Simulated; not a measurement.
# Timings for InB2As3: PBE, HSE06 and more

The system is a crystal of composition InB2As3. A run at the HSE06 level (6 atoms, 6×6×6 k mesh) needed 12 min, on 4 threads of an Arm Neoverse N1.

Cell: 6 atoms, space group I-4m2, edges of 8.603 Å, angles of 155.7°, 155.7° and 34.6°, 17.89 Å³ per atom. Single points with forces, stress and bands on a path, computed with an electronic-structure code. Settings: no spin polarisation. Hardware for each run: 4 threads of an Arm Neoverse N1.
- PBE (plane waves to 420 eV with PAW; 10×10×10 mesh; also fields on a grid): 34 s; gap 0.04 eV, pressure 2.0 GPa, largest force 0.189 eV/Å
- r²SCAN (plane waves to 500 eV with PAW; 10×10×10 mesh): 50 s; gap 0.28 eV, pressure 0.0 GPa, largest force 0.002 eV/Å
- HSE06 (plane waves to 420 eV with PAW; 6×6×6 mesh; also fields on a grid): 12 min; gap 0.67 eV, pressure −0.8 GPa, largest force 0.033 eV/Å

No ratio to PBE is drawn for r²SCAN or HSE06, since the runs differ in settings.

Starting cell: 6 atoms, space group I-4m2, edges of 8.676 Å, angles of 155.8°, 155.8° and 34.5°, 18.26 Å³ per atom. Relaxation of cell and atoms, computed with an electronic-structure code. Further output: fields on a grid. Settings: plane waves to 500 eV with PAW; an 8×8×8 k mesh; no spin polarisation. r²SCAN took 2.7 min on 4 threads of an Arm Neoverse N1. Result: relaxed volume 17.89 Å³/atom, gap 0.28 eV.

The HSE06 run was launched with `dft run input.yaml --threads 4 --pin off --max-ram 6451MiB --backend cpu --events-out ev --progress --plain --runs-dir out`.

Times are wall-clock times, each measured once on a shared host, where other jobs can slow it. The program was a development build of December 2026, and later builds may differ in speed. Gaps are read on the k mesh, which can miss the band edges. The results hold for the settings shown, and need not be converged.
